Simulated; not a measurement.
# CH4ClSi2: results and run times by method

CH4ClSi2 (SMILES C[Si](=[SiH])Cl) has 8 atoms, and is taken here as neutral and with spin multiplicity 2. A run at the CCSD(T)/def2-SVP level (88 basis functions) took 5.4 s, on 2 threads of an Intel Xeon 6975P-C (Granite Rapids). Every run below took under ten seconds.

Neighbour distances include: Si–Cl 2.07 Å, Si–Si 2.27 Å, Si–C 1.87 Å, Si–H 1.54 Å. Single points, run with an electronic-structure code. Settings: unrestricted. Hardware for each run: 2 threads of an Intel Xeon 6975P-C (Granite Rapids).
- PBE0 (def2-TZVPD, 205 functions; also forces): 6.9 s; energy −1079.28168 hartree, dipole 2.40 D
- MP2 (def2-TZVPP, 213 functions; 16 frozen orbitals): 5.4 s; energy −1078.16185 hartree, correlation energy −0.57264 hartree
- CCSD(T) (def2-SVP, 88 functions; 16 frozen orbitals): 5.4 s; energy −1077.69290 hartree, correlation energy −0.51284 hartree

No ratio to PBE0/def2-TZVPD is drawn for MP2/def2-TZVPP or CCSD(T)/def2-SVP, since the runs differ in settings.

Another geometry was used too. Neighbour distances include: Si–Cl 2.10 Å, Si–Si 2.22 Å, Si–C 1.93 Å, Si–H 1.51 Å. Single point, run with an electronic-structure code. Settings: def2-SVP (88 functions); unrestricted; no search from other starts. r²SCAN-D4 took 1.7 s on 2 threads of an Intel Xeon 6975P-C (Granite Rapids). Result: energy −1079.20477 hartree.

The CCSD(T)/def2-SVP run was launched with `dft run input.yaml --threads 2 --pin off --max-ram 4350MiB --events-out events.jsonl --progress --plain --runs-dir runs`.

Each time is the wall time of a single run on a shared host, where other jobs can slow it. The times of the program are those of a development build of December 2026. Unless noted, its times include a search for a lower state from other starts. The results hold for the settings shown, and need not be converged.
